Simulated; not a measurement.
# CH2GaLiSe at 2 levels of theory: results, times and hardware

CH2GaLiSe has 6 atoms, and is taken here with a charge of +1 and with spin multiplicity 2. A run at the r²SCAN-D4/def2-SVP level (97 basis functions) finished in 5.1 s, on 2 threads of an Arm Neoverse V1. Every run below took under a minute.

Neighbour distances: C–Se 1.70 Å, C–H 1.09 Å, Li–H 1.45 Å. No bond of normal length joins CHSe, Ga and LiH, which come within 2.49 Å. Single points, run with an electronic-structure code. Settings: unrestricted. Each one ran with 2 threads of an Arm Neoverse V1.

| Method | Basis | Energy (hartree) | Wall time | Notes |
| --- | --- | --- | --- | --- |
| r²SCAN-D4 | def2-SVP (97 functions) | −4372.29679 | 5.1 s | no search from other starts |
| HF | STO-3G (48 functions) | −4320.14436 | 14 s |  |

No ratio is drawn from the two times, since the runs differ in settings. ⟨S²⟩ of the unrestricted determinant reaches 2.11, against 0.75 for a pure spin state.

The r²SCAN-D4/def2-SVP run was launched with `dft run input.yaml --threads 2 --pin off --max-ram 4350MiB --events-out events.jsonl --progress --plain --runs-dir runs`.

Each time is the wall time of a single run on a host shared with other jobs, which makes it rough. The program was a development build of December 2026, and later builds may differ in speed. Unless noted, its times include a search for a lower state from other starts. Results belong to these settings; their convergence is not shown here.
